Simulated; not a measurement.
# What LDA and CCSD(T) cost for CH6BFOSi

CH6BFOSi (SMILES B[Si](C)(O)F) has 11 atoms, and is taken here as neutral and with spin multiplicity 1. A run at the CCSD(T)/def2-TZVPP level (250 basis functions) took 2.6 min, on 4 threads of an Arm Neoverse V1. Every run below took under five minutes.

Neighbour distances include: Si–F 1.61 Å, Si–O 1.64 Å, Si–C 1.86 Å, B–Si 2.01 Å. Single points, run with an electronic-structure code. Hardware for each run: 4 threads of an Arm Neoverse V1.

| Method | Basis | Energy (hartree) | Correlation energy (hartree) | HOMO–LUMO gap (eV) | Dipole (D) | Wall time | Notes |
| --- | --- | --- | --- | --- | --- | --- | --- |
| LDA | def2-TZVPP (250 functions) | −528.30637 | – | 3.00 | – | 1.2 s |  |
| revPBE-D4 | def2-TZVPP (250 functions) | −531.20587 | – | 3.28 | – | 1.9 s |  |
| B97M-V | def2-TZVPP (250 functions) | −531.21184 | – | 3.78 | – | 9.0 s |  |
| r²SCAN-D4 | def2-TZVPP (250 functions) | −531.18595 | – | 3.85 | 1.60 | 4.6 s | also forces |
| HSE06-D4 | def2-TZVPP (250 functions) | −530.93161 | – | 4.77 | – | 3.0 s |  |
| PBE0-D4 | def2-TZVPP (250 functions) | −530.95076 | – | 5.56 | – | 2.7 s |  |
| r²SCANh-D4 | def2-TZVPP (250 functions) | −531.17358 | – | 4.69 | – | 4.8 s |  |
| B2PLYP | def2-TZVPP (250 functions) | −531.04782 | – | – | – | 5.0 s | 9 frozen orbitals |
| MP2 | def2-QZVPP (478 functions) | −530.47548 | −0.95260 | – | – | 27 s | 9 frozen orbitals |
| RPA@PBE | def2-TZVPP (250 functions) | −530.88306 | −1.43846 | – | – | 6.0 s | 9 frozen orbitals |
| CCSD(T) | def2-TZVPP (250 functions) | −530.45370 | −0.95181 | – | – | 2.6 min | 9 frozen orbitals |

On like hardware and at like settings, B2PLYP/def2-TZVPP took about 4.0 times as long as LDA/def2-TZVPP, RPA@PBE/def2-TZVPP about 4.8 times and CCSD(T)/def2-TZVPP about 120 times. No ratio to LDA/def2-TZVPP is drawn for r²SCAN-D4/def2-TZVPP or MP2/def2-QZVPP, since the runs differ in settings.

The CCSD(T)/def2-TZVPP run was launched with `dft run in.yaml --threads 4 --pin off --events-out ev --progress --plain --max-ram 10444MiB`.

Times are wall-clock times, each measured once on a host shared with other jobs, which makes it rough. The program was a development build of December 2026, and later builds may differ in speed. Unless noted, its times include a search for a lower state from other starts. Results belong to these settings; their convergence is not shown here.
